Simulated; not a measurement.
# What HF and r²SCAN cost for C2H3F

C2H3F (SMILES [CH]CF) has 6 atoms, and is taken here as neutral and with spin multiplicity 1. A run at the r²SCAN-D4/def2-SVP level (57 basis functions) needed 2.4 s, on 1 thread of an AMD EPYC (Zen 3). Every run below took under ten seconds.

Neighbour distances: C–F 1.40 Å, C–C 1.42 Å, C–H 1.10 Å. Single points, computed with an electronic-structure code. Each one ran with 1 thread of an AMD EPYC (Zen 3).
- r²SCAN-D4 (def2-SVP, 57 functions; no search from other starts): 2.4 s; energy −177.46615 hartree
- HF (STO-3G, 18 functions): 0.38 s; energy −174.40804 hartree

No cost ratio is given, since the runs differ in settings. A busy host probably lengthened the run of r²SCAN-D4/def2-SVP.

The r²SCAN-D4/def2-SVP run was launched with `dft run input.yaml --threads 1 --pin off --max-ram 2610MiB --events-out events.jsonl --progress --plain --runs-dir runs`.

Times are wall-clock times, each measured once on a host shared with other jobs, which makes it rough. The times of the program are those of a development build of December 2026. Unless noted, its times include a search for a lower state from other starts. The results hold for the settings shown, and need not be converged.
